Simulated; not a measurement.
# What B3LYP and PBE0 cost for C3H4BF

C3H4BF (SMILES C=CC=BF) has 9 atoms, and is taken here as neutral and with spin multiplicity 1. A geometry optimisation at the PBE0-D4/def2-SVP level (90 basis functions) finished in 27 s, on 1 thread of an Arm Neoverse V1. Every run below took under a minute.

Neighbour distances at the start: B–F 1.29 Å, C–C 1.35 to 1.46 Å, B–C 1.41 Å, C–H 1.10 to 1.11 Å. Geometry optimisation, run with an electronic-structure code. Settings: def2-SVP (90 functions). PBE0-D4 took 27 s on 1 thread of an Arm Neoverse V1. Result: energy −240.93199 hartree, dipole 1.23 D.

Neighbour distances at the start: B–F 1.29 Å, C–C 1.33 to 1.45 Å, B–C 1.40 Å, C–H 1.08 Å. Geometry optimisation, computed with an electronic-structure code. Settings: 6-31G* (83 functions). B3LYP-D4 took 11 s on 2 threads of an Arm Neoverse V1. Result: energy −241.39058 hartree, dipole 1.22 D.

The PBE0-D4/def2-SVP run was launched with `dft run input.yaml --threads 1 --pin off --max-ram 2560MiB --backend cpu --events-out ev --progress --plain --runs-dir out`.

Times are wall-clock times, each measured once on a host shared with other jobs, which makes it rough. The times of the program are those of a development build of December 2026. Unless noted, its times include a search for a lower state from other starts. Results belong to these settings; their convergence is not shown here.
